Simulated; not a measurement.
# Nb3S3 at 3 levels of theory: results, times and hardware

Nb3S3 has 6 atoms, and is taken here with a charge of +1 and with spin multiplicity 3, which need not be its ground state. A run at the PBE0-D4/def2-TZVP level (231 basis functions) took 33 s, on 4 threads of an Intel Xeon 6975P-C (Granite Rapids).

Neighbour distances: Nb–Nb 2.38 to 2.89 Å, Nb–S 2.31 to 2.56 Å. Single points, run with an electronic-structure code. Settings: def2-TZVP (231 functions); unrestricted; no search from other starts; core potential. Each one ran with 4 threads of an Intel Xeon 6975P-C (Granite Rapids).
- PBE-D4 (started from an earlier run): 13 s; energy −1365.08202 hartree
- r²SCAN-D4 (started from an earlier run): 31 s; energy −1365.49879 hartree
- PBE0-D4: 33 s; energy −1365.02249 hartree

No ratio to PBE-D4 is drawn for r²SCAN-D4 or PBE0-D4, because of different settings or a start from an earlier run.

The PBE0-D4 run was launched with `dft run in.yaml --threads 4 --pin off --events-out ev --progress --plain --max-ram 4787MiB`.

Each time is the wall time of a single run on a host shared with other jobs, which makes it rough. The times of the program are those of a development build of December 2026. The results hold for the settings shown, and need not be converged.
